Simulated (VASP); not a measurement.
# How long does r²SCAN take for NaTiS2O8?

The system is a crystal of composition NaTiS2O8. A run at the r²SCAN level (12 atoms, 5×5×3 k mesh) took 18 min in VASP, with 1 MPI rank on an AMD EPYC (Zen 5).

Cell: 12 atoms, space group C2/m, edges of 4.825, 4.825 and 7.219 Å, angles of 88.4°, 88.4° and 65.5°, 12.74 Å³ per atom. Single point with forces, stress, populations and fields on a grid, computed with VASP 6.6.1. Settings: plane waves to 600 eV with PAW (Na_pv, O, S, Ti_sv); a 4×4×3 k mesh; spin-polarised. PBE took 6.8 min with 1 MPI rank on an AMD EPYC (Zen 5). Result: gap 0.12 eV, pressure 2.5 GPa, largest force 0.372 eV/Å, net moment 1.00 μB.

Another cell: 12 atoms, space group C2/m, edges of 4.736, 4.736 and 7.087 Å, angles of 88.4°, 88.4° and 65.5°, 12.05 Å³ per atom. Single point with forces and stress, computed with VASP 6.6.1. Settings: plane waves to 660 eV with PAW (Na_pv, O, S, Ti_sv); a 5×5×3 k mesh; no spin polarisation. r²SCAN took 18 min with 1 MPI rank on an AMD EPYC (Zen 5). Result: no gap, pressure 6.7 GPa, largest force 0.746 eV/Å.

The forces show that the atoms are well away from equilibrium. The time of r²SCAN includes a first step with PBE, which took 4.7 min.

Each step of the r²SCAN run was launched with `mpirun -np 1 vasp_std > vasp.out`.

Times are wall-clock times, each measured once on a host shared with other jobs, which makes it rough. Gaps are read on the k mesh, which can miss the band edges. Results belong to these settings; their convergence is not shown here.
